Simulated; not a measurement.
What LDA and CCSD(T) cost for C3H10AlNO

C3H10AlNO (SMILES C[O][AlH][N](C)C) has 16 atoms, and is taken here as neutral and with spin multiplicity 1. A run at the CCSD(T)/def2-TZVPP level (337 basis functions) finished in 13 s, on one NVIDIA H100 GPU and 2 threads of an AMD EPYC 7R13 (Zen 3). Every run below took under a minute.

Neighbour distances include: Al–O 1.69 Å, Al–N 1.77 Å, C–O 1.39 Å, C–N 1.44 Å. Single points, run with an electronic-structure code. Hardware for each run: one NVIDIA H100 GPU and 2 threads of an AMD EPYC 7R13 (Zen 3).

Method     Basis                       Energy (hartree)  Correlation energy (hartree)  HOMO–LUMO gap (eV)  Dipole (D)  Wall time  Notes
LDA        def2-TZVPP (337 functions)  −489.72303        –                             4.18                –           3.7 s
revPBE-D4  def2-TZVPP (337 functions)  −492.80417        –                             4.30                –           3.7 s
B97M-V     def2-TZVPP (337 functions)  −492.82294        –                             4.72                –           3.2 s
r²SCAN-D4  def2-TZVPP (337 functions)  −492.73953        –                             4.83                0.05        3.5 s      also forces
HSE06-D4   def2-TZVPP (337 functions)  −492.48634        –                             5.49                –           2.4 s
LC-ωPBE    def2-TZVPP (337 functions)  −492.67678        –                             10.93               –           2.5 s
PBE0-D4    def2-TZVPP (337 functions)  −492.50705        –                             6.26                –           2.4 s
B2PLYP     def2-TZVPP (337 functions)  −492.58640        –                             –                   –           3.9 s      10 frozen orbitals
MP2        def2-QZVPP (655 functions)  −491.97363        −1.12810                      –                   –           5.5 s      10 frozen orbitals
RPA@PBE    def2-TZVPP (337 functions)  −492.50598        −1.74795                      –                   –           16 s       10 frozen orbitals
CCSD(T)    def2-TZVPP (337 functions)  −491.97510        −1.14937                      –                   –           13 s       10 frozen orbitals

No ratio to LDA/def2-TZVPP is drawn for the higher levels, because of different settings or a GPU on a shared host. A busy host probably lengthened several of these runs.

The CCSD(T)/def2-TZVPP run was launched with:
    dft run in.yaml --threads 2 --pin off --events-out ev --progress --plain --max-ram 20480MiB --backend cuda --devices 0, --max-vram 18GiB

Each time is the wall time of a single run on a shared host, where other jobs can slow it. Other jobs may have used the GPU too. The program was a development build of December 2026, and later builds may differ in speed. Unless noted, its times include a search for a lower state from other starts. The results hold for the settings shown, and need not be converged.
